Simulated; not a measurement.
# Timings for InSnH4O2Cl: HF and r²SCAN

InSnH4O2Cl has 9 atoms, and is taken here as neutral and with spin multiplicity 1. A run at the r²SCAN-D4/def2-SVP level (118 basis functions) finished in 1.4 s, on 2 threads of an Intel Xeon 6975P-C (Granite Rapids).

Neighbour distances include: In–Cl 2.86 Å, Sn–O 1.91 Å, In–O 2.36 Å, Cl–H 1.32 Å. No bond of normal length joins InSnHOCl, H2O and H, which come within 1.60 Å. Single points, run with an electronic-structure code. Hardware for each run: 2 threads of an Intel Xeon 6975P-C (Granite Rapids).
- r²SCAN-D4 (def2-SVP, 118 functions; no search from other starts; core potential): 1.4 s; energy −1017.31268 hartree, HOMO–LUMO gap 2.69 eV
- HF (STO-3G, 77 functions): 1.2 s; energy −12250.59634 hartree

No cost ratio is given, since the runs differ in settings.

The r²SCAN-D4/def2-SVP run was launched with `dft run input.yaml --threads 2 --pin off --max-ram 4350MiB --events-out events.jsonl --progress --plain --runs-dir runs`.

Times are wall-clock times, each measured once on a host shared with other jobs, which makes it rough. The program was a development build of December 2026, and later builds may differ in speed. Unless noted, its times include a search for a lower state from other starts. Results belong to these settings; their convergence is not shown here.
